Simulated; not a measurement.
What PBE and RPA@PBE cost for C2Nb2

C2Nb2 has 4 atoms, and is taken here as neutral and with spin multiplicity 3, which need not be its ground state. A run at the RPA@PBE/def2-TZVP level (142 basis functions) needed 4.2 s, on 4 threads of an Arm Neoverse V1, building on an earlier run. Every run below took under a minute.

Neighbour distances: Nb–Nb 2.71 Å, Nb–C 1.91 Å. Single points, computed with an electronic-structure code. Settings: unrestricted; no search from other starts. Hardware for each run: 4 threads of an Arm Neoverse V1.

Method     Basis                      Energy (hartree)  Correlation energy (hartree)  Wall time  Notes
BLYP-D4    def2-TZVP (142 functions)  −189.98015        –                             3.0 s      core potential; started from an earlier run
PBE-D4     def2-TZVP (142 functions)  −189.99765        –                             2.6 s      core potential; started from an earlier run
r²SCAN-D4  def2-TZVP (142 functions)  −190.04452        –                             6.5 s      core potential; started from an earlier run
HF         STO-3G (64 functions)      −7506.59130       –                             1.9 s
HSE06-D4   def2-TZVP (142 functions)  −189.89791        –                             3.5 s      core potential; started from an earlier run
PBE0-D4    def2-TZVP (142 functions)  −189.90183        –                             3.5 s      core potential; started from an earlier run
ωB97M-V    def2-TZVP (142 functions)  −189.78480        –                             38 s       core potential; started from an earlier run
PBE-QIDH   def2-TZVP (142 functions)  −189.73800        –                             6.5 s      2 frozen orbitals; core potential; started from an earlier run
RPA@PBE    def2-TZVP (142 functions)  −189.75429        −1.54602                      4.2 s      2 frozen orbitals; core potential; started from an earlier run

No ratio to PBE-D4/def2-TZVP is drawn for the higher levels, because of a start from an earlier run. ⟨S²⟩ of the unrestricted determinant reaches 3.13, against 2.00 for a pure spin state.

The RPA@PBE/def2-TZVP run was launched with:
    dft run in.yaml --threads 4 --pin off --events-out ev --progress --plain --max-ram 3916MiB

Each time is the wall time of a single run on a host shared with other jobs, which makes it rough. The times of the program are those of a development build of December 2026. The results hold for the settings shown, and need not be converged.
